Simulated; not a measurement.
# How long does r²SCAN take for BSnNH2Br?

BSnNH2Br (SMILES Br[B]1[NH][SnH]1) has 6 atoms, and is taken here as neutral and with spin multiplicity 2. A run at the r²SCAN-D4/def2-SVP level (96 basis functions) took 1.9 s, on 2 threads of an Intel Xeon 6975P-C (Granite Rapids). Every run below took under ten seconds.

Neighbour distances include: Sn–N 2.34 Å, B–Sn 2.57 Å, B–Br 1.82 Å, B–N 1.31 Å. Single points, run with an electronic-structure code. Settings: unrestricted. Each one ran with 2 threads of an Intel Xeon 6975P-C (Granite Rapids).
- r²SCAN-D4 (def2-SVP, 96 functions; no search from other starts; core potential): 1.9 s; energy −2868.92353 hartree
- HF (STO-3G, 57 functions): 1.1 s; energy −8587.20574 hartree

No ratio is drawn from the two times, since the runs differ in settings.

The r²SCAN-D4/def2-SVP run was launched with `dft run input.yaml --threads 2 --pin off --max-ram 4350MiB --events-out events.jsonl --progress --plain --runs-dir runs`.

Times are wall-clock times, each measured once on a shared host, where other jobs can slow it. The times of the program are those of a development build of December 2026. Unless noted, its times include a search for a lower state from other starts. Results belong to these settings; their convergence is not shown here.
